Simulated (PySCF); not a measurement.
# The cost of calculations on C3H5BF

C3H5BF (SMILES [BH3-]C#CCF) has 10 atoms, and is taken here with a charge of −1 and with spin multiplicity 1. An NMR calculation at the PBE0/pcSseg-1 level (110 basis functions) needed 12 s in PySCF, on 1 thread of an Arm Neoverse N1.

Neighbour distances include: C–F 1.41 Å, C–C 1.21 to 1.45 Å, B–C 1.57 Å, C–H 1.10 Å. NMR calculations with field gradients, computed with PySCF 2.14.0 (with in-house routines). Settings: pcSseg-1 (110 functions); density fitting.

| Method | Mean C shielding (ppm) | Mean H shielding (ppm) | HOMO–LUMO gap (eV) | Wall time | Hardware | Notes |
| --- | --- | --- | --- | --- | --- | --- |
| OPBE | 90.4 | 28.89 | 4.87 | 12 s | 1 thread, Intel Xeon Platinum 8488C (Sapphire Rapids) | also a triplet excitation |
| PBE0 | 86.2 | 29.05 | 6.89 | 12 s | 1 thread, Arm Neoverse N1 |  |

No cost ratio is given, since the runs differ in hardware and settings.

Times are wall-clock times, each measured once on a shared host, where other jobs can slow it. The results hold for the settings shown, and need not be converged.
